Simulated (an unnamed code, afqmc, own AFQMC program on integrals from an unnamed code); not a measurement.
# HOCl: results and run times by method

HOCl has 3 atoms, and is taken here as neutral and with spin multiplicity 3, which need not be its ground state. A run at the CCSDT(Q)/cc-pVTZ level (78 basis functions) took 38 s in the unnamed code, on one NVIDIA H100 GPU and 1 thread of an AMD EPYC 7R13 (Zen 3).

Neighbour distances: Cl–H 1.52 Å, O–H 1.09 Å. The geometry need not be a minimum. Single points, run with the unnamed code.

| Method | Basis | Energy (hartree) | Correlation energy (hartree) | Wall time | Hardware | Notes |
| --- | --- | --- | --- | --- | --- | --- |
| PBE | cc-pVTZ (78 functions) | −535.64972 | – | 6.5 s | 1 thread, AMD EPYC 7R13 (Zen 3) | unrestricted |
| r²SCAN | cc-pVTZ (78 functions) | −535.84523 | – | 30 s | 1 thread, AMD EPYC 7R13 (Zen 3) | unrestricted |
| HF | cc-pVTZ (78 functions) | −534.86489 | – | 3.6 s | 1 thread, AMD EPYC 7R13 (Zen 3) | unrestricted |
| B3LYP | cc-pVTZ (78 functions) | −535.92869 | – | 6.0 s | 1 thread, AMD EPYC 7R13 (Zen 3) | unrestricted |
| PBE0 | cc-pVTZ (78 functions) | −535.67792 | – | 6.5 s | 1 thread, AMD EPYC 7R13 (Zen 3) | unrestricted |
| ωB97M-V | cc-pVTZ (78 functions) | −535.85533 | – | 9.0 s | 1 thread, AMD EPYC 7R13 (Zen 3) | unrestricted |
| B2PLYP | cc-pVTZ (78 functions) | −535.72821 | – | 5.5 s | 1 thread, AMD EPYC 7R13 (Zen 3) | 6 frozen orbitals; unrestricted |
| MP2 | def2-SVP (37 functions) | −534.88665 | −0.28133 | 1.4 s | 1 thread, Arm Neoverse V1 | no frozen orbitals; unrestricted |
| RPA@PBE | cc-pVTZ (78 functions) | −535.50459 | −0.74550 | 9.0 s | 1 thread, AMD EPYC 7R13 (Zen 3) | 6 frozen orbitals; unrestricted |
| SC-NEVPT2(4,4) | cc-pVDZ (37 functions) | −535.10524 | – | 5.5 s | 1 thread, Arm Neoverse V1 | frozen core; restricted open-shell |
| CCSD(T) | cc-pVTZ (78 functions) | −535.28901 | −0.42411 | 16 s | 1 thread, AMD EPYC 7R13 (Zen 3) | 6 frozen orbitals; unrestricted |
| CCSD(T) | def2-QZVPP (157 functions) | −535.33728 | −0.46094 | 24 s | 1 × NVIDIA H100 + 1 thread, AMD EPYC 7R13 (Zen 3) | 6 frozen orbitals; unrestricted |
| CCSDT(Q) | cc-pVTZ (78 functions) | −535.29088 | −0.42598 | 38 s | 1 × NVIDIA H100 + 1 thread, AMD EPYC 7R13 (Zen 3) | 6 frozen orbitals; unrestricted |

No ratio to PBE/cc-pVTZ is drawn for the higher levels, because of different hardware or settings or searches for a lower state. CCSDT(Q)/cc-pVTZ lies 1.87 millihartree below CCSD(T)/cc-pVTZ.

The geometry is the same as above. Single point, run with afqmc (an in-house AFQMC program). Settings: cc-pVTZ (78 functions); unrestricted; 14 correlated electrons; integrals made beforehand. AFQMC/CISD (phaseless, with the CISD trial state; statistical error 0.15 millihartree) result: energy −535.28902 hartree.

The CCSDT(Q)/cc-pVTZ run was launched with `dft run in.yaml --threads 1 --pin off --events-out ev --progress --plain --max-ram 24576MiB --backend cuda --devices 0, --max-vram 18GiB`.

Times are wall-clock times, each measured once on a host shared with other jobs, which makes it rough. Other jobs may have used the GPU too. The unnamed code was a development build of December 2026, and later builds may differ in speed. Unless noted, its times include a search for a lower state from other starts. Results belong to these settings; their convergence is not shown here.
